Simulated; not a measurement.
# The cost of calculations on Nb2S4

Nb2S4 has 6 atoms, and is taken here as neutral and with spin multiplicity 1. A run at the CCSD(T)/def2-SVP level (134 basis functions) took 52 s, on 4 threads of an Arm Neoverse V2, building on an earlier run. Every run below took under a minute.

Neighbour distances: Nb–Nb 2.55 Å, Nb–S 2.16 to 2.65 Å, S–S 2.16 Å. Single points, run with an electronic-structure code. Settings: no search from other starts; core potential; started from an earlier run. Each run used 4 threads of an Arm Neoverse V2.

| Method | Basis | Energy (hartree) | Correlation energy (hartree) | HOMO–LUMO gap (eV) | Dipole (D) | Wall time | Notes |
| --- | --- | --- | --- | --- | --- | --- | --- |
| PBE-D4 | def2-TZVP (228 functions) | −1706.33954 | – | 0.98 | 5.28 | 4.5 s | also forces |
| B97M-V | def2-TZVP (228 functions) | −1706.53608 | – | 1.14 | – | 15 s |  |
| r²SCAN-D4 | def2-TZVP (228 functions) | −1706.89445 | – | 1.21 | – | 9.5 s |  |
| HF | def2-TZVP (228 functions) | −1702.95830 | – | 7.29 | – | 12 s |  |
| PBE0-D4 | def2-TZVP (228 functions) | −1706.35463 | – | 2.56 | – | 7.0 s |  |
| r²SCANh-D4 | def2-TZVP (228 functions) | −1706.83716 | – | 1.82 | – | 13 s |  |
| MP2 | def2-TZVP (228 functions) | −1704.53971 | −1.58139 | – | – | 28 s | 20 frozen orbitals |
| CCSD(T) | def2-SVP (134 functions) | −1703.65191 | −1.27695 | – | – | 52 s | 20 frozen orbitals |

No ratio to PBE-D4/def2-TZVP is drawn for the higher levels, since the runs differ in settings. The T1 diagnostic reaches 0.050, so coupled cluster is less dependable here than usual.

The CCSD(T)/def2-SVP run was launched with `dft run in.yaml --threads 4 --pin off --events-out ev --progress --plain --max-ram 4787MiB`.

Times are wall-clock times, each measured once on a host shared with other jobs, which makes it rough. The times of the program are those of a development build of December 2026. The results hold for the settings shown, and need not be converged.
